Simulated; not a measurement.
# How long does r²SCAN take for BaSr3?

The system is a crystal of composition BaSr3. A run at the r²SCAN level (8 atoms, 6×6×6 k mesh) took 2.7 min, on 2 threads of an AMD EPYC (Zen 3).

Cell: 8 atoms, space group P6_3/mmc, edges of 8.761, 8.761 and 7.119 Å, angles of 90°, 90° and 120°, 59.14 Å³ per atom. Single points with forces and stress, run with an electronic-structure code. Settings: no spin polarisation.

| Method | Basis | k mesh | Gap (eV) | Pressure (GPa) | Largest force (eV/Å) | Wall time | Hardware | Notes |
| --- | --- | --- | --- | --- | --- | --- | --- | --- |
| PBE | PAW, 420 eV | 3×3×4 | none | −0.3 | 0.022 | 14 s | 1 thread, Arm Neoverse V1 |  |
| PBEsol | PAW, 420 eV | 6×6×6 | none | −0.9 | 0.036 | 80 s | 2 threads, AMD EPYC (Zen 3) | also Bader charges and fields on a grid |
| r²SCAN | PAW, 500 eV | 6×6×6 | none | 0.1 | 0.033 | 2.7 min | 2 threads, AMD EPYC (Zen 3) | also Bader charges and fields on a grid |

No ratio to PBE is drawn for r²SCAN, since the runs differ in hardware and settings.

The r²SCAN run was launched with `dft run input.yaml --threads 2 --pin off --max-ram 4096MiB --backend cpu --events-out ev --progress --plain --runs-dir out`.

Times are wall-clock times, each measured once on a shared host, where other jobs can slow it. The times of the program are those of a development build of December 2026. The results hold for the settings shown, and need not be converged.
